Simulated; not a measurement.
# How long does CCSD(T) take for LiB2NH2?

LiB2NH2 has 6 atoms, and is taken here as neutral and with spin multiplicity 1. A run at the CCSD(T)/def2-TZVPP level (140 basis functions) needed 29 s, on 1 thread of an Intel Xeon at 2.5 GHz (Skylake/Cascade Lake). Every run below took under a minute.

Neighbour distances: B–N 1.28 to 1.39 Å, Li–B 2.09 Å, B–H 1.20 Å. Single points, computed with an electronic-structure code. Each one ran with 1 thread of an Intel Xeon at 2.5 GHz (Skylake/Cascade Lake).

| Method | Basis | Energy (hartree) | Correlation energy (hartree) | HOMO–LUMO gap (eV) | Dipole (D) | Wall time | Notes |
| --- | --- | --- | --- | --- | --- | --- | --- |
| PBE0 | def2-TZVPD (146 functions) | −113.06393 | – | 4.84 | 8.73 | 8.1 s | also forces |
| CCSD(T) | def2-TZVPP (140 functions) | −112.96339 | −0.47098 | – | – | 29 s | 3 frozen orbitals |

No cost ratio is given, since the runs differ in settings.

Another geometry was used too. Neighbour distances: B–N 1.27 to 1.38 Å, Li–B 2.01 Å, B–H 1.18 Å. Single point, run with an electronic-structure code. Settings: def2-SVP (61 functions); no search from other starts. r²SCAN-D4 took 2.1 s on 1 thread of an Intel Xeon at 2.5 GHz (Skylake/Cascade Lake). Result: energy −113.02641 hartree.

The CCSD(T)/def2-TZVPP run was launched with `dft run input.yaml --threads 1 --pin off --max-ram 2610MiB --events-out events.jsonl --progress --plain --runs-dir runs`.

Times are wall-clock times, each measured once on a shared host, where other jobs can slow it. The program was a development build of December 2026, and later builds may differ in speed. Unless noted, its times include a search for a lower state from other starts. The results hold for the settings shown, and need not be converged.
